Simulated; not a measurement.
# AgBGeSiH: results and run times by method

AgBGeSiH has 5 atoms, and is taken here as neutral and with spin multiplicity 2. A run at the r²SCAN-D4/def2-SVP level (100 basis functions) needed 1.8 s, on 2 threads of an AMD EPYC 9R45 (Zen 5). Every run below took under a minute.

Neighbour distances include: Ag–Ge 2.44 Å, Ag–B 2.22 Å, Ge–Si 2.38 Å, B–Ge 2.12 Å. Single points, run with an electronic-structure code. Settings: unrestricted. Each run used 2 threads of an AMD EPYC 9R45 (Zen 5).
- r²SCAN-D4 (def2-SVP, 100 functions; no search from other starts; core potential): 1.8 s; energy −2538.48448 hartree
- HF (STO-3G, 60 functions): 18 s; energy −7508.76026 hartree

No ratio is drawn from the two times, since the runs differ in settings. ⟨S²⟩ of the unrestricted determinant reaches 1.98, against 0.75 for a pure spin state.

The r²SCAN-D4/def2-SVP run was launched with `dft run input.yaml --threads 2 --pin off --max-ram 4350MiB --events-out events.jsonl --progress --plain --runs-dir runs`.

Times are wall-clock times, each measured once on a host shared with other jobs, which makes it rough. The times of the program are those of a development build of December 2026. Unless noted, its times include a search for a lower state from other starts. The results hold for the settings shown, and need not be converged.
